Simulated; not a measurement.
# Timings for BaRh: LDA, r²SCAN and more

The system is a crystal of composition BaRh. A run at the r²SCAN level (2 atoms, 8×8×8 k mesh) finished in 3.7 s, on 2 threads of an Arm Neoverse V2.

Cell: 2 atoms, space group Pm-3m, edges of 3.756 Å, angles of 90°, 26.48 Å³ per atom. Single points with forces, stress and populations, computed with an electronic-structure code. Settings: an 8×8×8 k mesh; no spin polarisation. Hardware for each run: 2 threads of an Arm Neoverse V2.
- LDA (plane waves to 420 eV with PAW): 1.4 s; no gap, pressure −5.6 GPa
- PBEsol (plane waves to 420 eV with PAW): 1.4 s; no gap, pressure −3.6 GPa
- r²SCAN (plane waves to 500 eV with PAW; also fields on a grid): 3.7 s; no gap, pressure −0.8 GPa

No ratio to LDA is drawn for r²SCAN, since the runs differ in settings.

Starting cell: 2 atoms, space group Pm-3m, edges of 3.741 Å, angles of 90°, 26.18 Å³ per atom. Relaxation of cell and atoms, computed with an electronic-structure code. Further output: fields on a grid. Settings: plane waves to 500 eV with PAW; a 12×12×12 k mesh; no spin polarisation. r²SCAN took 24 s on 1 thread of a virtual AMD Turin (Zen 5). Result: relaxed volume 26.01 Å³/atom, no gap.

The r²SCAN (single point) run was launched with `dft run input.yaml --threads 2 --pin off --max-ram 2662MiB --backend cpu --events-out ev --progress --plain --runs-dir out`.

Each time is the wall time of a single run on a shared host, where other jobs can slow it. The program was a development build of December 2026, and later builds may differ in speed. Results belong to these settings; their convergence is not shown here.
